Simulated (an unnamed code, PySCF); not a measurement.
The cost of calculations on C3H6ClGa

C3H6ClGa (SMILES C=C[CH2][GaH][Cl]) has 11 atoms, and is taken here as neutral and with spin multiplicity 1. A run at the CCSD(T)/def2-TZVPP level (267 basis functions) took 5.1 min in the unnamed code, on 4 threads of an Arm Neoverse V1.

Neighbour distances include: Ga–Cl 2.16 Å, Ga–C 1.97 Å, C–C 1.33 to 1.49 Å, Ga–H 1.56 Å. Single points, run with the unnamed code. Hardware for each run: 4 threads of an Arm Neoverse V1.

Method      Basis                       Energy (hartree)  Correlation energy (hartree)  HOMO–LUMO gap (eV)  Dipole (D)  Wall time  Notes
LDA         def2-TZVPP (267 functions)  −2497.43605       –                             3.75                –           1.8 s
revPBE-D4   def2-TZVPP (267 functions)  −2502.83598       –                             3.90                –           2.9 s
B97M-V      def2-TZVPP (267 functions)  −2502.58881       –                             4.15                –           13 s
r²SCAN-D4   def2-TZVPP (267 functions)  −2502.95861       –                             4.25                2.51        7.5 s      also forces
HSE06-D4    def2-TZVPP (267 functions)  −2502.51043       –                             4.93                –           5.5 s
PBE0-D4     def2-TZVPP (267 functions)  −2502.52640       –                             5.69                –           4.7 s
r²SCAN0-D4  def2-TZVPP (267 functions)  −2502.91863       –                             5.94                –           8.0 s
B2PLYP      def2-TZVPP (267 functions)  −2502.46392       –                             –                   –           8.5 s      17 frozen orbitals
MP2         def2-QZVPP (510 functions)  −2501.20588       −1.21202                      –                   –           35 s       17 frozen orbitals
RPA@PBE     def2-TZVPP (267 functions)  −2501.35686       −1.49121                      –                   –           7.0 s      17 frozen orbitals
CCSD(T)     def2-TZVPP (267 functions)  −2500.93264       −0.99682                      –                   –           5.1 min    17 frozen orbitals

At the same numerical settings on the same kind of machine, B2PLYP/def2-TZVPP took about 4.7 times as long as LDA/def2-TZVPP, RPA@PBE/def2-TZVPP about 3.9 times and CCSD(T)/def2-TZVPP about 170 times. No ratio to LDA/def2-TZVPP is drawn for r²SCAN-D4/def2-TZVPP or MP2/def2-QZVPP, since the runs differ in settings.

Neighbour distances include: Ga–Cl 2.16 Å, Ga–C 1.97 Å, C–C 1.33 to 1.49 Å, Ga–H 1.56 Å. Single points with forces, computed with PySCF 2.14.0. Hardware for each run: 1 thread of an Intel Xeon at 2.5 GHz (Skylake/Cascade Lake).

Method  Basis                     Energy (hartree)  Correlation energy (hartree)  HOMO–LUMO gap (eV)  Dipole (D)  Notes
PBE     6-311G** (160 functions)  −2502.36710       –                             3.84                2.72
HF      def2-SVP (122 functions)  −2499.40073       –                             11.07               2.64
PBE0    def2-SVP (122 functions)  −2501.98462       –                             5.76                2.41
MP2     3-21G (74 functions)      −2487.97976       −0.34754                      –                   –           17 frozen orbitals

The CCSD(T)/def2-TZVPP run was launched with:
    dft run in.yaml --threads 4 --pin off --events-out ev --progress --plain --max-ram 10444MiB

Each time is the wall time of a single run on a shared host, where other jobs can slow it. The times of the unnamed code are those of a development build of December 2026. Unless noted, its times include a search for a lower state from other starts. The results hold for the settings shown, and need not be converged.
